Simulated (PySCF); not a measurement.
# C5H10GeSSi: results and run times by method

C5H10GeSSi (SMILES CS[SiH]1C=CC=[C]1[GeH3]) has 18 atoms, and is taken here as neutral and with spin multiplicity 1. A run at the B3LYP/def2-SVP level (188 basis functions) finished in 14 s in PySCF, on 1 thread of an AMD EPYC 7B13 (Zen 3). Every run below took under a minute.

Neighbour distances include: Ge–C 1.93 Å, Si–S 2.14 Å, C–S 1.82 Å, Si–C 1.88 to 1.89 Å. NMR calculation, run with PySCF 2.14.0 (with in-house routines). Settings: pcSseg-1 (224 functions); density fitting; continuum solvent, methanol. WP04 took 37 s on 1 thread of an AMD EPYC 7B13 (Zen 3). Result: mean C shielding 51.8 ppm, mean H shielding 27.74 ppm, HOMO–LUMO gap 4.04 eV.

The geometry is the same as above. Single point, computed with PySCF 2.14.0 (with in-house routines). Settings: def2-SVP (188 functions); density fitting; continuum solvent, methanol. B3LYP took 14 s on 1 thread of an AMD EPYC 7B13 (Zen 3). Result: energy −2960.67999 hartree, HOMO–LUMO gap 4.55 eV, dipole 1.02 D.

Each time is the wall time of a single run on a host shared with other jobs, which makes it rough. The results hold for the settings shown, and need not be converged.
